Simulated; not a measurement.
# What PBE and PBE0 cost for C2H8O2Si

C2H8O2Si has 13 atoms, and is taken here as neutral and with spin multiplicity 3, which need not be its ground state. A run at the PBE0-D4/def2-TZVP level (209 basis functions) finished in 37 s, on 4 threads of an Intel Xeon at 2.5 GHz. Every run below took under a minute.

Neighbour distances: Si–O 1.66 Å, C–O 1.40 Å, Si–H 1.49 Å, C–H 1.10 to 1.11 Å. Single points, run with an electronic-structure code. Settings: def2-TZVP (209 functions); unrestricted; no search from other starts. Each one ran with 4 threads of an Intel Xeon at 2.5 GHz.
- PBE-D4 (started from an earlier run): 25 s; energy −520.46674 hartree
- r²SCAN-D4 (started from an earlier run): 35 s; energy −520.72401 hartree
- PBE0-D4: 37 s; energy −520.48426 hartree

No ratio to PBE-D4 is drawn for r²SCAN-D4 or PBE0-D4, because of different settings or a start from an earlier run.

The PBE0-D4 run was launched with `dft run in.yaml --threads 4 --pin off --events-out ev --progress --plain --max-ram 4787MiB`.

Each time is the wall time of a single run on a shared host, where other jobs can slow it. The times of the program are those of a development build of December 2026. The results hold for the settings shown, and need not be converged.
